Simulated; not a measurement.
# How long does CCSD(T) take for C5H11BS?

C5H11BS has 18 atoms, and is taken here as neutral and with spin multiplicity 1. A run at the CCSD(T)/def2-SVP level (157 basis functions) finished in 2.0 min, on 2 threads of an Intel Xeon at 2.5 GHz (Skylake/Cascade Lake). Every run below took under five minutes.

Neighbour distances include: C–S 1.88 Å, B–S 2.36 Å, C–C 1.54 to 1.55 Å, B–C 1.61 Å. Single points, run with an electronic-structure code. Each one ran with 2 threads of an Intel Xeon at 2.5 GHz (Skylake/Cascade Lake).

| Method | Basis | Energy (hartree) | Correlation energy (hartree) | Wall time | Notes |
| --- | --- | --- | --- | --- | --- |
| MP2 | def2-TZVPP (382 functions) | −619.16405 | −1.14719 | 51 s | 11 frozen orbitals |
| CCSD(T) | def2-SVP (157 functions) | −618.69199 | −1.04805 | 2.0 min | 11 frozen orbitals |

No cost ratio is given, since the runs differ in settings.

Another geometry was used too. Neighbour distances include: C–S 1.86 Å, B–S 2.11 Å, C–C 1.53 to 1.54 Å, B–C 1.63 Å. Single point, computed with an electronic-structure code. Settings: def2-SVP (157 functions); no search from other starts. r²SCAN-D4 took 7.5 s on 2 threads of an Intel Xeon at 2.5 GHz (Skylake/Cascade Lake). Result: energy −619.71740 hartree, HOMO–LUMO gap 5.63 eV.

The CCSD(T)/def2-SVP run was launched with `dft run input.yaml --threads 2 --pin off --max-ram 5220MiB --events-out events.jsonl --progress --plain --runs-dir runs`.

Times are wall-clock times, each measured once on a host shared with other jobs, which makes it rough. The times of the program are those of a development build of December 2026. Unless noted, its times include a search for a lower state from other starts. The results hold for the settings shown, and need not be converged.
